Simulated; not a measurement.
# Timings for GeSiH6O4: HF and r²SCAN

GeSiH6O4 (SMILES [OH][GeH2][Si](O)(O)O) has 12 atoms, and is taken here as neutral and with spin multiplicity 1. A run at the r²SCAN-D4/def2-SVP level (136 basis functions) finished in 4.2 s, on 2 threads of an Arm Neoverse V1. Every run below took under ten seconds.

Neighbour distances include: Ge–Si 2.32 Å, Ge–O 1.75 Å, Si–O 1.62 to 1.63 Å, Ge–H 1.51 to 1.53 Å. Single points, run with an electronic-structure code. Each run used 2 threads of an Arm Neoverse V1.
- r²SCAN-D4 (def2-SVP, 136 functions; no search from other starts): 4.2 s; energy −2670.38999 hartree, HOMO–LUMO gap 6.02 eV
- HF (STO-3G, 53 functions): 0.41 s; energy −2636.28749 hartree

No ratio is drawn from the two times, since the runs differ in settings.

The r²SCAN-D4/def2-SVP run was launched with `dft run input.yaml --threads 2 --pin off --max-ram 6090MiB --events-out events.jsonl --progress --plain --runs-dir runs`.

Times are wall-clock times, each measured once on a host shared with other jobs, which makes it rough. The times of the program are those of a development build of December 2026. Unless noted, its times include a search for a lower state from other starts. The results hold for the settings shown, and need not be converged.
